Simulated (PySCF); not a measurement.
# The cost of calculations on C8H4N2

C8H4N2 (SMILES C=CN=CC#CC#CC#N) has 14 atoms, and is taken here as neutral and with spin multiplicity 1. An NMR calculation at the PBE0/pcSseg-1 level (190 basis functions) needed 22 s in PySCF, on 1 thread of an Arm Neoverse V1. Every run below took under a minute.

Neighbour distances: C–N 1.15 to 1.37 Å, C–C 1.22 to 1.40 Å, C–H 1.08 to 1.09 Å. NMR calculation, run with PySCF 2.14.0 (with in-house routines). Settings: pcSseg-1 (190 functions); density fitting. PBE0 took 22 s on 1 thread of an Arm Neoverse V1. Result: mean C shielding 81.5 ppm, mean H shielding 24.67 ppm, HOMO–LUMO gap 4.16 eV.

Another geometry was used too. Neighbour distances: C–N 1.16 to 1.39 Å, C–C 1.22 to 1.41 Å, C–H 1.08 to 1.09 Å. NMR calculation, run with PySCF 2.14.0 (with in-house routines). Settings: pcSseg-1 (190 functions); density fitting; continuum solvent, methanol. B97-D took 18 s on 1 thread of an Arm Neoverse V1. Result: mean C shielding 79.8 ppm, mean H shielding 24.63 ppm, HOMO–LUMO gap 2.54 eV.

Each time is the wall time of a single run on a shared host, where other jobs can slow it. Results belong to these settings; their convergence is not shown here.
